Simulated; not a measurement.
The cost of calculations on Al9N9H26

Al9N9H26 has 44 atoms, and is taken here as neutral and with spin multiplicity 1. A run at the RPA@PBE/def2-SVP level (418 basis functions) took 11 s, on one NVIDIA H100 GPU and 2 threads of an AMD EPYC 7R13 (Zen 3), building on an earlier run. Every run below took under a minute.

Neighbour distances: Al–Al 3.00 Å, Al–N 1.88 to 2.00 Å, Al–H 1.60 to 1.65 Å, N–H 1.03 to 1.04 Å. Single points, run with an electronic-structure code. Hardware for each run: one NVIDIA H100 GPU and 2 threads of an AMD EPYC 7R13 (Zen 3).

Method        Basis                      Energy (hartree)  Correlation energy (hartree)  HOMO–LUMO gap (eV)  Dipole (D)  Wall time  Notes
PBE-D4        def2-TZVP (768 functions)  −2689.59996       –                             4.58                –           14 s       no search from other starts; density fitting; started from an earlier run
revPBE-D4     def2-TZVP (768 functions)  −2690.88981       –                             4.68                –           11 s       no search from other starts; density fitting; started from an earlier run
r²SCAN-D4     def2-TZVP (768 functions)  −2690.95196       –                             5.30                7.92        13 s       no search from other starts; density fitting; started from an earlier run; also forces
HF            6-31G (250 functions)      −2682.82932       –                             12.34               –           12 s       no search from other starts
B3LYP-D4      6-31G (250 functions)      −2691.02447       –                             6.27                –           12 s       no search from other starts
CAM-B3LYP-D4  def2-TZVP (768 functions)  −2691.32345       –                             8.74                –           14 s       no search from other starts; density fitting; started from an earlier run
PBE0-D4       def2-TZVP (768 functions)  −2689.86570       –                             6.55                7.95        11 s       no search from other starts; density fitting; started from an earlier run; also forces
B2PLYP        def2-SVPD (604 functions)  −2688.56627       –                             –                   –           11 s       54 frozen orbitals; density fitting
MP2           def2-SVP (418 functions)   −2684.46152       −2.21362                      –                   –           9.0 s      54 frozen orbitals; no search from other starts; started from an earlier run
RPA@PBE       def2-SVP (418 functions)   −2685.76076       −3.69358                      –                   –           11 s       54 frozen orbitals; no search from other starts; started from an earlier run

No ratio to PBE-D4/def2-TZVP is drawn for the higher levels, because of different settings or a start from an earlier run.

The RPA@PBE/def2-SVP run was launched with:
    dft run in.yaml --threads 2 --pin off --events-out ev --progress --plain --max-ram 32768MiB --backend cuda --devices 0, --max-vram 18GiB

Times are wall-clock times, each measured once on a host shared with other jobs, which makes it rough. Other jobs may have used the GPU too. The times of the program are those of a development build of December 2026. Unless noted, its times include a search for a lower state from other starts. Results belong to these settings; their convergence is not shown here.
